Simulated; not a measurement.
# PNH4O at 5 levels of theory: results, times and hardware

PNH4O (SMILES NPO) has 7 atoms, and is taken here as neutral and with spin multiplicity 1. A run at the CCSD(T)/def2-TZVPP level (160 basis functions) needed 42 s, on 2 threads of an AMD EPYC (Zen 3). Every run below took under a minute.

Neighbour distances include: P–O 1.67 Å, P–N 1.68 Å, P–H 1.42 Å, O–H 0.96 Å. Single points, run with an electronic-structure code. Each one ran with 2 threads of an AMD EPYC (Zen 3).

| Method | Basis | Energy (hartree) | Correlation energy (hartree) | HOMO–LUMO gap (eV) | Dipole (D) | Wall time | Notes |
| --- | --- | --- | --- | --- | --- | --- | --- |
| PBE0 | def2-TZVPD (156 functions) | −473.55895 | – | 6.88 | 1.59 | 8.1 s | also forces |
| CCSD(T) | def2-TZVPP (160 functions) | −473.14095 | −0.66167 | – | – | 42 s | 7 frozen orbitals |

No ratio is drawn from the two times, since the runs differ in settings.

Neighbour distances at the start include: P–O 1.59 Å, P–N 1.66 Å, P–H 1.40 Å, O–H 0.96 Å. Geometry optimisations, computed with an electronic-structure code.

| Method | Basis | Energy (hartree) | Dipole (D) | Wall time | Hardware |
| --- | --- | --- | --- | --- | --- |
| PBE-D4 | STO-3G (23 functions) | −467.74511 | 1.92 | 9.8 s | 1 thread, Intel Xeon at 2.7 GHz |
| PBE0-D4 | 6-31G* (57 functions) | −473.44549 | 3.13 | 37 s | 1 thread, Arm Neoverse V1 |

No ratio is drawn from the two times, since the runs differ in hardware and settings.

Another geometry was used too. Neighbour distances include: P–O 1.65 Å, P–N 1.70 Å, P–H 1.42 Å, O–H 0.96 Å. Single point, run with an electronic-structure code. Settings: def2-SVP (66 functions); no search from other starts. r²SCAN-D4 took 2.4 s on 2 threads of an AMD EPYC (Zen 3). Result: energy −473.43566 hartree.

The CCSD(T)/def2-TZVPP run was launched with `dft run input.yaml --threads 2 --pin off --max-ram 4350MiB --events-out events.jsonl --progress --plain --runs-dir runs`.

Each time is the wall time of a single run on a shared host, where other jobs can slow it. The program was a development build of December 2026, and later builds may differ in speed. Unless noted, its times include a search for a lower state from other starts. The results hold for the settings shown, and need not be converged.
